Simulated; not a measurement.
How long does r²SCAN take for InSi2H7?

InSi2H7 (SMILES [SiH3][SiH2][InH2]) has 10 atoms, and is taken here as neutral and with spin multiplicity 3, which need not be its ground state. A run at the r²SCAN-D4/def2-SVP level (97 basis functions) finished in 13 s, on 1 thread of an Intel Xeon at 2.5 GHz (Skylake/Cascade Lake).

Neighbour distances: In–Si 2.60 Å, Si–Si 2.34 Å, In–H 1.79 Å, Si–H 1.46 to 1.48 Å. Single point, computed with an electronic-structure code. Settings: def2-SVP (97 functions); unrestricted; no search from other starts; core potential. r²SCAN-D4 took 13 s on 1 thread of an Intel Xeon at 2.5 GHz (Skylake/Cascade Lake). Result: energy −772.98157 hartree.

Another geometry was used too. Neighbour distances: In–Si 2.57 Å, Si–Si 2.34 Å, In–H 1.73 Å, Si–H 1.49 Å. Single point with forces, run with an electronic-structure code. Settings: def2-SVP (97 functions); unrestricted; core potential. revPBE-D3(BJ) took 12 s on 2 threads of an Arm Neoverse V2. Result: energy −772.92752 hartree, dipole 2.51 D.

The r²SCAN-D4 run was launched with:
    dft run input.yaml --threads 1 --pin off --max-ram 2610MiB --events-out events.jsonl --progress --plain --runs-dir runs

Times are wall-clock times, each measured once on a host shared with other jobs, which makes it rough. The program was a development build of December 2026, and later builds may differ in speed. Unless noted, its times include a search for a lower state from other starts. The results hold for the settings shown, and need not be converged.
